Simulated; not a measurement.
# CH5ISnZn at 2 levels of theory: results, times and hardware

CH5ISnZn has 9 atoms, and is taken here as neutral and with spin multiplicity 1. A run at the r²SCAN-D4/def2-SVP level (122 basis functions) needed 3.6 s, on 2 threads of an Arm Neoverse V1. Every run below took under a minute.

Neighbour distances include: Sn–I 3.08 Å, Zn–Sn 2.89 Å, C–I 2.14 Å, Sn–H 1.89 to 1.92 Å. Single points, computed with an electronic-structure code. Each run used 2 threads of an Arm Neoverse V1.
- r²SCAN-D4 (def2-SVP, 122 functions; no search from other starts; core potential): 3.6 s; energy −2332.31155 hartree
- HF (STO-3G, 82 functions): 21 s; energy −14611.40146 hartree

No ratio is drawn from the two times, since the runs differ in settings.

The r²SCAN-D4/def2-SVP run was launched with `dft run input.yaml --threads 2 --pin off --max-ram 4350MiB --events-out events.jsonl --progress --plain --runs-dir runs`.

Each time is the wall time of a single run on a shared host, where other jobs can slow it. The program was a development build of December 2026, and later builds may differ in speed. Unless noted, its times include a search for a lower state from other starts. The results hold for the settings shown, and need not be converged.
